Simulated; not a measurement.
# How long does PBE0 take for Zr24N31?

The system is a supercell of composition Zr24N31 with a charge of +1 per cell. A run at the PBE0 level (55 atoms, 1×1×1 shifted k mesh) took 20 s, on one NVIDIA H100 GPU and 2 threads of an AMD EPYC 7R13 (Zen 3), building on an earlier run. Every run below took under a minute.

Cell: 55 atoms, edges of 9.660, 6.533 and 10.770 Å, angles of 90°, 12.36 Å³ per atom. Single points with forces, run with an electronic-structure code. Settings: plane waves to 420 eV with PAW (an earlier set); a 1×1×1 shifted k mesh; no spin polarisation. Each one ran with one NVIDIA H100 GPU and 2 threads of an AMD EPYC 7R13 (Zen 3).

| Method | Gap (eV) | Largest force (eV/Å) | Wall time | Notes |
| --- | --- | --- | --- | --- |
| PBEsol | 1.15 | 2.177 | 8.4 s |  |
| PBE0 | 2.79 | 2.405 | 20 s | started from an earlier run |

No ratio is drawn from the two times, since the runs differ in settings. From PBEsol to PBE0 the gap goes from 1.15 to 2.79 eV. At one k point in this cell, the results of PBE0 may be off. The forces show that the atoms are well away from equilibrium.

Times are wall-clock times, each measured once on a host shared with other jobs, which makes it rough. Other jobs may have used the GPU too. The times of the program are those of a development build of December 2026. Gaps lie between the cell's highest filled and lowest empty level on the k mesh. The 1×1×1 mesh is coarse, and a denser one would cost more. The results hold for the settings shown, and need not be converged.
